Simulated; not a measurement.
# What HF and r²SCAN cost for GaH5SO3

GaH5SO3 (SMILES [OH][GaH-]([OH])[O][SH2+]) has 10 atoms, and is taken here as neutral and with spin multiplicity 1. A run at the r²SCAN-D4/def2-SVP level (117 basis functions) took 1.2 s, on 2 threads of an Intel Xeon 6975P-C (Granite Rapids). Every run below took under ten seconds.

Neighbour distances include: Ga–O 1.77 to 2.06 Å, S–O 1.50 Å, Ga–H 1.51 Å, S–H 1.38 Å. Single points, computed with an electronic-structure code. Hardware for each run: 2 threads of an Intel Xeon 6975P-C (Granite Rapids).
- r²SCAN-D4 (def2-SVP, 117 functions; no search from other starts): 1.2 s; energy −2551.03870 hartree, HOMO–LUMO gap 5.29 eV
- HF (STO-3G, 47 functions): 0.20 s; energy −2518.37181 hartree

No ratio is drawn from the two times, since the runs differ in settings.

The r²SCAN-D4/def2-SVP run was launched with `dft run input.yaml --threads 2 --pin off --max-ram 5220MiB --events-out events.jsonl --progress --plain --runs-dir runs`.

Times are wall-clock times, each measured once on a shared host, where other jobs can slow it. The program was a development build of December 2026, and later builds may differ in speed. Unless noted, its times include a search for a lower state from other starts. Results belong to these settings; their convergence is not shown here.
